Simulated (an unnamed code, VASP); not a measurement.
# What r²SCAN cost for SrSnSe3

The system is a crystal of composition SrSnSe3. A relaxation of cell and atoms at the r²SCAN+rVV10 level (10 atoms, 6×6×6 k mesh) needed 2.5 min in the unnamed code, on 4 threads of an Arm Neoverse V1.

Starting cell: 10 atoms, space group I4/mcm, edges of 7.469 Å, angles of 123.8°, 123.8° and 83.6°, 27.59 Å³ per atom. Relaxation of cell and atoms, computed with the unnamed code. Settings: plane waves to 500 eV with PAW; a 6×6×6 k mesh; no spin polarisation. r²SCAN+rVV10 took 2.5 min on 4 threads of an Arm Neoverse V1. Result: relaxed volume 27.71 Å³/atom, no gap.

The cell is the same as at the start above. Single point with forces and stress, run with VASP 6.6.1. Settings: plane waves to 500 eV with PAW (Se, Sn_d, Sr_sv); a 4×4×4 k mesh; no spin polarisation; PBEsol. Result: no gap, pressure 0.1 GPa.

The r²SCAN+rVV10 run was launched with `dft run input.yaml --threads 4 --pin off --max-ram 4608MiB --backend cpu --events-out ev --progress --plain --runs-dir out`.

Each time is the wall time of a single run on a shared host, where other jobs can slow it. The times of the unnamed code are those of a development build of December 2026. Results belong to these settings; their convergence is not shown here.
